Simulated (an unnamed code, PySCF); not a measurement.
# The cost of calculations on C5H7O2P

C5H7O2P (SMILES C=CP(=O)(O)C#CC) has 15 atoms, and is taken here as neutral and with spin multiplicity 1. A run at the CCSD(T)/def2-SVP level (151 basis functions) needed 63 s in the unnamed code, on 2 threads of an Intel Xeon at 2.7 GHz.

Neighbour distances include: P–O 1.49 to 1.64 Å, C–P 1.77 to 1.80 Å, C–C 1.22 to 1.46 Å, O–H 0.97 Å. Single points, run with the unnamed code. Hardware for each run: 2 threads of an Intel Xeon at 2.7 GHz.

| Method | Basis | Energy (hartree) | Correlation energy (hartree) | Wall time | Notes |
| --- | --- | --- | --- | --- | --- |
| MP2 | def2-TZVPP (357 functions) | −685.44554 | −1.41822 | 27 s | 12 frozen orbitals |
| CCSD(T) | def2-SVP (151 functions) | −684.70863 | −1.23435 | 63 s | 12 frozen orbitals |

No ratio is drawn from the two times, since the runs differ in settings.

Another geometry was used too. Neighbour distances include: P–O 1.47 to 1.62 Å, C–P 1.77 to 1.81 Å, C–C 1.20 to 1.44 Å, O–H 0.96 Å. NMR calculation with field gradients, computed with PySCF 2.14.0 (with in-house routines). Settings: pcSseg-1 (178 functions); density fitting; PBE0. Result: mean C shielding 92.2 ppm, mean H shielding 27.67 ppm, HOMO–LUMO gap 7.00 eV.

Neighbour distances include: P–O 1.47 to 1.62 Å, C–P 1.77 to 1.81 Å, C–C 1.20 to 1.44 Å, O–H 0.96 Å. Single point, run with the unnamed code. Settings: def2-SVP (151 functions); no search from other starts. r²SCAN-D4 took 3.3 s on 2 threads of an Intel Xeon at 2.7 GHz. Result: energy −685.92027 hartree.

The CCSD(T)/def2-SVP run was launched with `dft run input.yaml --threads 2 --pin off --max-ram 5220MiB --events-out events.jsonl --progress --plain --runs-dir runs`.

Times are wall-clock times, each measured once on a shared host, where other jobs can slow it. The times of the unnamed code are those of a development build of December 2026. Unless noted, its times include a search for a lower state from other starts. Results belong to these settings; their convergence is not shown here.
